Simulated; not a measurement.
# The cost of calculations on Al7H

Al7H has 8 atoms, and is taken here as neutral and with spin multiplicity 1. A run at the CCSD(T)/def2-TZVPP level (308 basis functions) needed 9.0 min, on 4 threads of an AMD EPYC 7B13 (Zen 3), building on an earlier run. Every run below took under ten minutes.

Neighbour distances: Al–Al 2.50 to 2.83 Å, Al–H 1.68 Å. Single points, computed with an electronic-structure code. Settings: no search from other starts. Each one ran with 4 threads of an AMD EPYC 7B13 (Zen 3).

| Method | Basis | Energy (hartree) | Correlation energy (hartree) | HOMO–LUMO gap (eV) | Dipole (D) | Wall time | Notes |
| --- | --- | --- | --- | --- | --- | --- | --- |
| BLYP-D4 | def2-TZVP (265 functions) | −1697.68194 | – | 0.94 | – | 3.7 s | started from an earlier run |
| PBE-D4 | def2-TZVP (265 functions) | −1696.73664 | – | 1.00 | 0.54 | 4.6 s | started from an earlier run; also forces |
| r²SCAN-D4 | def2-TZVP (265 functions) | −1697.45341 | – | 1.15 | – | 8.0 s | started from an earlier run |
| HF | STO-3G (64 functions) | −1673.12605 | – | 5.13 | – | 0.50 s |  |
| BHLYP-D4 | def2-TZVP (265 functions) | −1697.60620 | – | 3.06 | – | 10 s | started from an earlier run |
| LC-ωPBE | def2-TZVP (265 functions) | −1696.93366 | – | 5.17 | – | 6.5 s | started from an earlier run |
| PBE0-D4 | def2-TZVP (265 functions) | −1696.86086 | – | 2.05 | – | 9.0 s | started from an earlier run |
| MP2 | def2-TZVP (265 functions) | −1694.48768 | −0.57243 | – | – | 9.0 s | 35 frozen orbitals; started from an earlier run |
| CCSD(T) | def2-TZVPP (308 functions) | −1694.56697 | −0.65119 | – | – | 9.0 min | 35 frozen orbitals; started from an earlier run |

No ratio to PBE-D4/def2-TZVP is drawn for the higher levels, since the runs differ in settings.

The CCSD(T)/def2-TZVPP run was launched with `dft run in.yaml --threads 4 --pin off --events-out ev --progress --plain --max-ram 4787MiB`.

Times are wall-clock times, each measured once on a shared host, where other jobs can slow it. The times of the program are those of a development build of December 2026. The results hold for the settings shown, and need not be converged.
